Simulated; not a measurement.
# C4H7GaO2: results and run times by method

C4H7GaO2 has 14 atoms, and is taken here as neutral and with spin multiplicity 1. A run at the r²SCAN-D4/def2-SVP level (151 basis functions) took 7.2 s, on 2 threads of an Intel Xeon at 2.5 GHz (Skylake/Cascade Lake). Every run below took under ten seconds.

Neighbour distances include: Ga–O 1.74 to 2.18 Å, Ga–C 2.13 to 2.44 Å, C–O 1.24 to 1.35 Å, C–C 1.32 to 1.44 Å. Single points, computed with an electronic-structure code. Each run used 2 threads of an Intel Xeon at 2.5 GHz (Skylake/Cascade Lake).

| Method | Basis | Energy (hartree) | HOMO–LUMO gap (eV) | Wall time | Notes |
| --- | --- | --- | --- | --- | --- |
| r²SCAN-D4 | def2-SVP (151 functions) | −2231.26458 | 2.87 | 7.2 s | no search from other starts |
| HF | STO-3G (55 functions) | −2202.20364 | – | 1.5 s |  |

No ratio is drawn from the two times, since the runs differ in settings.

The r²SCAN-D4/def2-SVP run was launched with `dft run input.yaml --threads 2 --pin off --max-ram 5220MiB --events-out events.jsonl --progress --plain --runs-dir runs`.

Times are wall-clock times, each measured once on a host shared with other jobs, which makes it rough. The program was a development build of December 2026, and later builds may differ in speed. Unless noted, its times include a search for a lower state from other starts. The results hold for the settings shown, and need not be converged.
